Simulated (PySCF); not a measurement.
# Timings for C2H5FSe2: KT3 and PBE0

C2H5FSe2 (SMILES C[Se][Se]CF) has 10 atoms, and is taken here as neutral and with spin multiplicity 1. An NMR calculation at the PBE0/pcSseg-1 level (158 basis functions) needed 18 s in PySCF, on 1 thread of an Arm Neoverse V1. Every run below took under a minute.

Neighbour distances: Se–Se 2.29 Å, C–Se 1.97 to 1.98 Å, C–F 1.36 Å, C–H 1.09 Å. NMR calculations, computed with PySCF 2.14.0 (with in-house routines). Settings: pcSseg-1 (158 functions); density fitting. Each one ran with 1 thread of an Arm Neoverse V1.

| Method | Mean C shielding (ppm) | Mean H shielding (ppm) | HOMO–LUMO gap (eV) | Wall time | Notes |
| --- | --- | --- | --- | --- | --- |
| KT3 | 118.1 | 27.84 | 3.65 | 22 s |  |
| PBE0 | 120.3 | 27.84 | 5.62 | 18 s | also field gradients |

No cost ratio is given, since the runs differ in settings.

Times are wall-clock times, each measured once on a shared host, where other jobs can slow it. Results belong to these settings; their convergence is not shown here.
